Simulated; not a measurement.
# How long does PBE0 take for GaBSiH4O2?

GaBSiH4O2 has 9 atoms, and is taken here as neutral and with spin multiplicity 3, which need not be its ground state. A run at the PBE0/def2-TZVPD level (250 basis functions) finished in 36 s, on 2 threads of an Intel Xeon 6975P-C (Granite Rapids).

Neighbour distances include: Ga–O 1.85 Å, Si–O 1.67 Å, B–O 1.34 to 1.38 Å, Si–H 1.49 Å. Single point, run with an electronic-structure code. Settings: def2-TZVPD (250 functions); unrestricted. PBE0 took 36 s on 2 threads of an Intel Xeon 6975P-C (Granite Rapids). Result: energy −2391.59611 hartree.

Another geometry was used too. Neighbour distances include: Ga–O 1.78 Å, Si–O 1.60 Å, B–O 1.34 Å, Si–H 1.46 to 1.47 Å. Single point, run with an electronic-structure code. Settings: def2-SVP (112 functions); unrestricted; no search from other starts. r²SCAN-D4 took 2.5 s on 2 threads of an Intel Xeon 6975P-C (Granite Rapids). Result: energy −2391.47471 hartree.

The PBE0/def2-TZVPD run was launched with `dft run input.yaml --threads 2 --pin off --max-ram 4350MiB --events-out events.jsonl --progress --plain --runs-dir runs`.

Times are wall-clock times, each measured once on a host shared with other jobs, which makes it rough. The program was a development build of December 2026, and later builds may differ in speed. Unless noted, its times include a search for a lower state from other starts. Results belong to these settings; their convergence is not shown here.
